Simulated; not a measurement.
# C5H6N2S: results and run times by method

C5H6N2S (SMILES Nc1cncc(S)c1) has 14 atoms, and is taken here as neutral and with spin multiplicity 1. A run at the CCSD(T)/def2-SVP level (146 basis functions) took 31 s, on 4 threads of an Arm Neoverse V1. Every run below took under a minute.

Neighbour distances include: C–S 1.77 Å, C–N 1.33 to 1.38 Å, C–C 1.40 to 1.41 Å, S–H 1.35 Å. Single points, run with an electronic-structure code. Each run used 4 threads of an Arm Neoverse V1.
- MP2 (def2-TZVPP, 343 functions; 12 frozen orbitals): 11 s; energy −700.74508 hartree, correlation energy −1.37159 hartree
- CCSD(T) (def2-SVP, 146 functions; 12 frozen orbitals): 31 s; energy −700.10345 hartree, correlation energy −1.20526 hartree

No cost ratio is given, since the runs differ in settings.

Another geometry was used too. Neighbour distances include: C–S 1.77 Å, C–N 1.32 to 1.37 Å, C–C 1.39 to 1.40 Å, S–H 1.33 Å. Single point, run with an electronic-structure code. Settings: def2-SVP (146 functions); no search from other starts. r²SCAN-D4 took 1.8 s on 4 threads of an Arm Neoverse V1. Result: energy −701.29275 hartree.

The CCSD(T)/def2-SVP run was launched with `dft run input.yaml --threads 4 --pin off --max-ram 7830MiB --events-out events.jsonl --progress --plain --runs-dir runs`.

Times are wall-clock times, each measured once on a host shared with other jobs, which makes it rough. The times of the program are those of a development build of December 2026. Unless noted, its times include a search for a lower state from other starts. The results hold for the settings shown, and need not be converged.
